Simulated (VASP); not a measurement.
# Timings for Li3Gd: PBE and r²SCAN

The system is a crystal of composition Li3Gd. A run at the r²SCAN level (4 atoms, 5×5×5 k mesh) took 8.3 min in VASP, with 1 MPI rank on an Intel Xeon Platinum 8488C (Sapphire Rapids).

Cell: 4 atoms, space group Pm-3m, edges of 4.620 Å, angles of 90°, 24.66 Å³ per atom. Single point with populations, run with VASP 6.6.1. Settings: plane waves to 830 eV with PAW (Gd, Li_sv); a 5×5×5 k mesh; spin-polarised. r²SCAN took 8.3 min with 1 MPI rank on an Intel Xeon Platinum 8488C (Sapphire Rapids). Result: no gap, pressure 0.1 GPa, net moment 9.56 μB.

The time of r²SCAN includes a first step with PBE, which took 3.2 min.

Another cell: 8 atoms, space group Pm-3m, edges of 3.872, 3.872 and 7.744 Å, angles of 90°, 14.51 Å³ per atom. Single point with populations, computed with VASP 6.6.1. Settings: plane waves to 750 eV with PAW (Gd, Li_sv); a 6×6×3 k mesh; spin-polarised. PBE took 51 min with 1 MPI rank on an AMD EPYC (Zen 3). Result: no gap, pressure 23.6 GPa, net moment 18.77 μB.

Each step of the r²SCAN run was launched with `mpirun -np 1 vasp_std > vasp.out`.

Times are wall-clock times, each measured once on a shared host, where other jobs can slow it. The results hold for the settings shown, and need not be converged.
